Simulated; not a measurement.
# C5H9NO: results and run times by method

C5H9NO has 16 atoms, and is taken here with a charge of −1 and with spin multiplicity 2. A run at the CCSD(T)/def2-SVP level (143 basis functions) finished in 87 s, on 8 threads of an Arm Neoverse V2. Every run below took under five minutes.

Neighbour distances: C–O 1.27 Å, C–N 1.43 to 1.49 Å, C–C 1.52 to 1.55 Å, C–H 1.10 to 1.14 Å. Single points, run with an electronic-structure code. Settings: def2-SVP (143 functions); unrestricted. Hardware for each run: 8 threads of an Arm Neoverse V2.

| Method | Energy (hartree) | Correlation energy (hartree) | Wall time | Notes |
| --- | --- | --- | --- | --- |
| BLYP | −325.48427 | – | 2.2 s |  |
| PBE | −325.22975 | – | 2.1 s |  |
| r²SCAN | −325.44422 | – | 3.9 s |  |
| HF | −323.56369 | – | 0.97 s |  |
| B3LYP | −325.63120 | – | 2.0 s |  |
| PBE0-D4 | −325.27083 | – | 2.0 s |  |
| ωB97M-V | −325.47853 | – | 7.5 s |  |
| B2PLYP | −325.27183 | – | 2.7 s | 7 frozen orbitals |
| MP2 | −324.60498 | −1.04129 | 1.2 s | 7 frozen orbitals |
| RPA@PBE | −325.17217 | −1.68219 | 4.2 s | 7 frozen orbitals |
| CCSD(T) | −324.70573 | −1.14204 | 87 s | 7 frozen orbitals |

No ratio to PBE is drawn for the higher levels, because of different settings or searches for a lower state. MP2 gives 91 % of the correlation energy of CCSD(T).

The CCSD(T) run was launched with `dft run run.yaml --threads 8 --pin off --max-ram 17400MiB --events-out events.jsonl --progress --plain --runs-dir runs`.

Each time is the wall time of a single run on a host shared with other jobs, which makes it rough. The times of the program are those of a development build of December 2026. Unless noted, its times include a search for a lower state from other starts. Results belong to these settings; their convergence is not shown here.
